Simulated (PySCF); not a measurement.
What BP86 and PBE0 cost for RaH4S2

RaH4S2 has 7 atoms, and is taken here with a charge of +2 and with spin multiplicity 1. A run at the PBE0 level (96 basis functions) needed 5.4 s in PySCF, on 2 threads of an Intel Xeon Platinum 8259CL (Cascade Lake), building on an earlier run.

Neighbour distances: Ra–S 3.40 Å, S–H 1.36 Å. Single points with forces, run with PySCF 2.14.0. Settings: Ra CRENBL with ECP78, S def2-SVP, H def2-SVP (96 functions); density fitting; started from an earlier run. Hardware for each run: 2 threads of an Intel Xeon Platinum 8259CL (Cascade Lake).

Method  Energy (hartree)  HOMO–LUMO gap (eV)  Wall time
BP86    −822.24539        3.95                5.8 s
r²SCAN  −822.07425        4.85                7.5 s
PBE0    −821.83833        5.66                5.4 s
TPSSh   −822.16275        4.86                7.6 s

No ratio to BP86 is drawn for r²SCAN, PBE0 or TPSSh, because of a start from an earlier run.

The PBE0 run was launched with:
    OMP_NUM_THREADS=2 python run.py

Each time is the wall time of a single run on a shared host, where other jobs can slow it. Results belong to these settings; their convergence is not shown here.
